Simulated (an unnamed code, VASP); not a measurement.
# WSO at 5 levels of theory: results, times and hardware

The system is a slab of composition WSO. A run at the HSE06 level (3 atoms, 6×6×1 k mesh) took 39 s in the unnamed code, on 4 threads of an Arm Neoverse V2.

Cell: 3 atoms, edges of 2.992, 2.992 and 30.212 Å, angles of 90°, 90° and 120°. Single points with forces and stress, run with the unnamed code. Settings: no spin polarisation.

| Method | Basis | k mesh | Gap (eV) | Largest force (eV/Å) | Wall time | Hardware | Notes |
| --- | --- | --- | --- | --- | --- | --- | --- |
| PBE | PAW, 420 eV | 12×12×1 | 1.55 | 0.371 | 5.5 s | 2 threads, Arm Neoverse V2 | also bands on a path |
| r²SCAN | PAW, 500 eV | 6×6×1 | 1.66 | 0.010 | 3.1 s | 4 threads, Arm Neoverse V2 |  |
| HSE06 | PAW, 420 eV | 6×6×1 | 2.14 | 0.332 | 39 s | 4 threads, Arm Neoverse V2 |  |
| PBE0 | PAW, 420 eV | 6×6×1 | 2.82 | 0.317 | 15 s | 1 × NVIDIA H100 + 2 threads, AMD EPYC 7R13 (Zen 3) | also bands on a path |

No ratio to PBE is drawn for r²SCAN, HSE06 or PBE0, since the runs differ in hardware and settings.

The cell is the same as above. Single points with forces and stress, run with VASP 6.6.1. Settings: plane waves to 520 eV with PAW (O, S, W_sv); no spin polarisation.

| Method | k mesh | Gap (eV) | Largest force (eV/Å) |
| --- | --- | --- | --- |
| PBE | 9×9×1 | 1.54 | 0.523 |
| r²SCAN | 9×9×1 | 1.66 | 0.204 |
| PBE0 | 6×6×1 | 2.84 | 0.280 |

The gap is 0.12 eV wider with r²SCAN than with PBE.

The starting cell is the same as above. Relaxation of the atoms and part of the cell, run with the unnamed code. Settings: plane waves to 420 eV with PAW; a 6×6×1 k mesh; no spin polarisation. HSE06 took 48 s on one NVIDIA H100 GPU and 2 threads of an AMD EPYC 7R13 (Zen 3). Result: gap 2.18 eV.

Another structure of this composition, at the start: 3 atoms, edges of 3.005, 3.005 and 30.212 Å, angles of 90°, 90° and 120°. Relaxations of the atoms and part of the cell, computed with the unnamed code. Settings: a 12×12×1 k mesh; no spin polarisation. Hardware for each run: one NVIDIA H100 GPU and 2 threads of an AMD EPYC 7R13 (Zen 3).

| Method | Basis | Gap (eV) | Wall time | Notes |
| --- | --- | --- | --- | --- |
| PBEsol | PAW, 420 eV | 1.67 | 8.8 s | also fields on a grid |
| r²SCAN | PAW, 500 eV | 1.66 | 7.2 s |  |

No cost ratio is given, since the runs differ in settings.

The HSE06 (single point) run was launched with `dft run input.yaml --threads 4 --pin off --max-ram 4608MiB --backend cpu --events-out ev --progress --plain --runs-dir out`.

Times are wall-clock times, each measured once on a host shared with other jobs, which makes it rough. Other jobs may have used the GPU too. The unnamed code was a development build of December 2026, and later builds may differ in speed. Gaps lie between the cell's highest filled and lowest empty level on the k mesh. The results hold for the settings shown, and need not be converged.
